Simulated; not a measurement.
# C7H9Cl at 2 levels of theory: results, times and hardware

C7H9Cl (SMILES ClC1=CCC=CCC1) has 17 atoms, and is taken here as neutral and with spin multiplicity 1. A run at the r²SCAN-D4/def2-SVP level (161 basis functions) needed 2.7 s, on 4 threads of an Arm Neoverse V1. Every run below took under ten seconds.

Neighbour distances: C–Cl 1.74 Å, C–C 1.32 to 1.53 Å, C–H 1.08 to 1.10 Å. Single points, computed with an electronic-structure code. Each run used 4 threads of an Arm Neoverse V1.
- r²SCAN-D4 (def2-SVP, 161 functions; no search from other starts): 2.7 s; energy −731.78574 hartree
- HF (STO-3G, 53 functions): 0.26 s; energy −721.61228 hartree

No cost ratio is given, since the runs differ in settings.

The r²SCAN-D4/def2-SVP run was launched with `dft run input.yaml --threads 4 --pin off --max-ram 7830MiB --events-out events.jsonl --progress --plain --runs-dir runs`.

Each time is the wall time of a single run on a shared host, where other jobs can slow it. The program was a development build of December 2026, and later builds may differ in speed. Unless noted, its times include a search for a lower state from other starts. Results belong to these settings; their convergence is not shown here.
